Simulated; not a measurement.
# What PBE0 and CCSD(T) cost for CH5BGeZn

CH5BGeZn has 9 atoms, and is taken here as neutral and with spin multiplicity 1. A run at the CCSD(T)/def2-SVP level (116 basis functions) needed 26 s, on 2 threads of an Arm Neoverse V1. Every run below took under a minute.

Neighbour distances include: Zn–Ge 2.60 Å, Ge–C 2.01 Å, B–Ge 2.31 Å, Zn–B 2.15 Å. Single points, computed with an electronic-structure code. Each one ran with 2 threads of an Arm Neoverse V1.

| Method | Basis | Energy (hartree) | Correlation energy (hartree) | HOMO–LUMO gap (eV) | Dipole (D) | Wall time | Notes |
| --- | --- | --- | --- | --- | --- | --- | --- |
| PBE0 | def2-TZVPD (224 functions) | −3921.75303 | – | 3.33 | 1.94 | 12 s | also forces |
| MP2 | def2-TZVPP (244 functions) | −3919.97433 | −1.37718 | – | – | 10 s | 16 frozen orbitals |
| CCSD(T) | def2-SVP (116 functions) | −3918.88915 | −0.86996 | – | – | 26 s | 16 frozen orbitals |

No ratio to PBE0/def2-TZVPD is drawn for MP2/def2-TZVPP or CCSD(T)/def2-SVP, since the runs differ in settings.

The CCSD(T)/def2-SVP run was launched with `dft run input.yaml --threads 2 --pin off --max-ram 4350MiB --events-out events.jsonl --progress --plain --runs-dir runs`.

Times are wall-clock times, each measured once on a host shared with other jobs, which makes it rough. The program was a development build of December 2026, and later builds may differ in speed. Unless noted, its times include a search for a lower state from other starts. Results belong to these settings; their convergence is not shown here.
